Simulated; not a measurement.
# What PBE and r²SCAN cost for SrAg2Si2

The system is a crystal of composition SrAg2Si2. A run at the r²SCAN level (10 atoms, 8×8×4 k mesh) needed 21 s, on 1 thread of an AMD EPYC 9R45 (Zen 5). Every run below took under a minute.

Starting cell: 10 atoms, space group P4/nmm, edges of 4.437, 4.437 and 10.578 Å, angles of 90°, 20.83 Å³ per atom. Relaxation of cell and atoms, computed with an electronic-structure code. Settings: plane waves to 420 eV with PAW; an 8×8×4 k mesh; no spin polarisation. PBE took 54 s on 1 thread of an AMD EPYC 9R45 (Zen 5). Result: relaxed volume 20.83 Å³/atom, no gap.

Another cell: 10 atoms, space group P4/nmm, edges of 4.397, 4.397 and 10.771 Å, angles of 90°, 20.83 Å³ per atom. Single point with forces and stress, run with an electronic-structure code. Settings: plane waves to 500 eV with PAW; an 8×8×4 k mesh; no spin polarisation. r²SCAN took 21 s on 1 thread of an AMD EPYC 9R45 (Zen 5). Result: no gap, pressure −1.3 GPa, largest force 0.044 eV/Å.

The r²SCAN run was launched with `dft run input.yaml --threads 1 --pin off --max-ram 2560MiB --backend cpu --events-out ev --progress --plain --runs-dir out`.

Each time is the wall time of a single run on a host shared with other jobs, which makes it rough. The times of the program are those of a development build of December 2026. Results belong to these settings; their convergence is not shown here.
